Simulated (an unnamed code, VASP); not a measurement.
# What PBE and HSE06 cost for B3AsN2

The system is a crystal of composition B3AsN2. A run at the HSE06 level (6 atoms, 6×6×6 k mesh) took 91 s in the unnamed code, on 4 threads of an Arm Neoverse V2.

Cell: 6 atoms, space group Imm2, edges of 4.950 Å, angles of 146.5°, 59.8° and 132°, 8.21 Å³ per atom. Single points with forces, stress and bands on a path, computed with the unnamed code. Settings: no spin polarisation. Each one ran with 4 threads of an Arm Neoverse V2.

| Method | Basis | k mesh | Gap (eV) | Pressure (GPa) | Largest force (eV/Å) | Wall time | Notes |
| --- | --- | --- | --- | --- | --- | --- | --- |
| PBE | PAW, 420 eV | 10×10×10 | 0.15 | 2.8 | 0.309 | 8.0 s |  |
| r²SCAN | PAW, 500 eV | 10×10×10 | 0.39 | 0.0 | 0.007 | 15 s | also fields on a grid |
| HSE06 | PAW, 420 eV | 6×6×6 | 0.93 | −3.2 | 0.173 | 91 s |  |
| PBE0 | PAW, 420 eV | 6×6×6 | 1.65 | −3.2 | 0.158 | 87 s |  |

No ratio to PBE is drawn for r²SCAN, HSE06 or PBE0, since the runs differ in settings.

Starting cell: 6 atoms, space group Imm2, edges of 4.966 Å, angles of 146.5°, 59.8° and 132°, 8.29 Å³ per atom. Relaxation of cell and atoms, computed with VASP 6.6.1. Settings: plane waves to 600 eV with PAW (As, B, N); a 10×10×10 k mesh; no spin polarisation; r²SCAN. Result: relaxed volume 8.24 Å³/atom, gap 0.37 eV.

The HSE06 run was launched with `dft run input.yaml --threads 4 --pin off --max-ram 6451MiB --backend cpu --events-out ev --progress --plain --runs-dir out`.

Times are wall-clock times, each measured once on a host shared with other jobs, which makes it rough. The unnamed code was a development build of December 2026, and later builds may differ in speed. Gaps are read on the k mesh, which can miss the band edges. Results belong to these settings; their convergence is not shown here.
